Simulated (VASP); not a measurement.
What PBE and r²SCAN cost for PaRh

The system is a crystal of composition PaRh. A run at the r²SCAN level (2 atoms, 10×10×10 k mesh) took 7.3 min in VASP, with 1 MPI rank on an Intel Xeon.

Cell: 2 atoms, space group Pm-3m, edges of 3.438 Å, angles of 90°, 20.32 Å³ per atom. Single points with populations, computed with VASP 6.6.1. Settings: spin-polarised. Hardware for each run: 1 MPI rank on an Intel Xeon.

Method  Basis                    k mesh    Gap (eV)  Pressure (GPa)  Net moment (μB)  Wall time  Notes
PBE     PAW (Pa, Rh_pv), 500 eV  6×6×6     none      0.0             0.45             37 s       also fields on a grid
r²SCAN  PAW (Pa, Rh_pv), 800 eV  10×10×10  none      −1.7            0.00             7.3 min

No cost ratio is given, since the runs differ in settings. The time of r²SCAN includes a first step with PBE, which took 75 s.

Each step of the r²SCAN run was launched with:
    mpirun -np 1 vasp_std > vasp.out

Times are wall-clock times, each measured once on a shared host, where other jobs can slow it. The results hold for the settings shown, and need not be converged.
